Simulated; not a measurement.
# What r²SCAN and CCSD(T) cost for C3H9F3Si2

C3H9F3Si2 (SMILES C[SiH]([SiH3])CC(F)(F)F) has 17 atoms, and is taken here as neutral and with spin multiplicity 1. A run at the CCSD(T)/def2-SVP level (165 basis functions) finished in 38 s, on 2 threads of an Intel Xeon 6975P-C (Granite Rapids). Every run below took under a minute.

Neighbour distances include: Si–Si 2.36 Å, Si–C 1.89 to 1.92 Å, C–F 1.34 to 1.35 Å, C–C 1.51 Å. Single points, computed with an electronic-structure code. Each one ran with 2 threads of an Intel Xeon 6975P-C (Granite Rapids).

| Method | Basis | Energy (hartree) | Correlation energy (hartree) | Wall time | Notes |
| --- | --- | --- | --- | --- | --- |
| MP2 | def2-TZVPP (396 functions) | −996.75982 | −1.50370 | 16 s | 16 frozen orbitals |
| CCSD(T) | def2-SVP (165 functions) | −995.82199 | −1.27486 | 38 s | 16 frozen orbitals |

No ratio is drawn from the two times, since the runs differ in settings.

Another geometry was used too. Neighbour distances include: Si–Si 2.32 Å, Si–C 1.90 to 1.93 Å, C–F 1.35 Å, C–C 1.49 Å. Single point, computed with an electronic-structure code. Settings: def2-SVP (165 functions); no search from other starts. r²SCAN-D4 took 2.2 s on 2 threads of an Intel Xeon 6975P-C (Granite Rapids). Result: energy −997.52956 hartree, HOMO–LUMO gap 7.19 eV.

The CCSD(T)/def2-SVP run was launched with `dft run input.yaml --threads 2 --pin off --max-ram 5220MiB --events-out events.jsonl --progress --plain --runs-dir runs`.

Each time is the wall time of a single run on a shared host, where other jobs can slow it. The program was a development build of December 2026, and later builds may differ in speed. Unless noted, its times include a search for a lower state from other starts. The results hold for the settings shown, and need not be converged.
